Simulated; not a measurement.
# Ba2V3Tl5O12: results and run times by method

The system is a periodic cell of composition Ba2V3Tl5O12. A run at the r²SCAN level (22 atoms, 4×4×2 k mesh) took 1.8 min, on 3 threads of an Arm Neoverse V2.

Cell: 22 atoms, space group P1, edges of 6.061, 6.112 and 14.126 Å, angles of 95.2°, 99.3° and 114°, 21.12 Å³ per atom. Single points with forces and stress, computed with an electronic-structure code. Settings: a 4×4×2 k mesh; no spin polarisation.

| Method | Basis | Gap (eV) | Pressure (GPa) | Largest force (eV/Å) | Wall time | Hardware |
| --- | --- | --- | --- | --- | --- | --- |
| PBE | PAW, 420 eV | 2.93 | 0.0 | 0.006 | 29 s | 5 threads, Arm Neoverse V2 |
| r²SCAN | PAW, 500 eV | 3.25 | −2.3 | 0.452 | 1.8 min | 3 threads, Arm Neoverse V2 |

No ratio is drawn from the two times, since the runs differ in hardware and settings.

The r²SCAN run was launched with `dft run input.yaml --threads 3 --pin off --max-ram 10752MiB --backend cpu --events-out ev --progress --plain --runs-dir out`.

Each time is the wall time of a single run on a shared host, where other jobs can slow it. The times of the program are those of a development build of December 2026. Gaps are read on the k mesh, which can miss the band edges. Results belong to these settings; their convergence is not shown here.
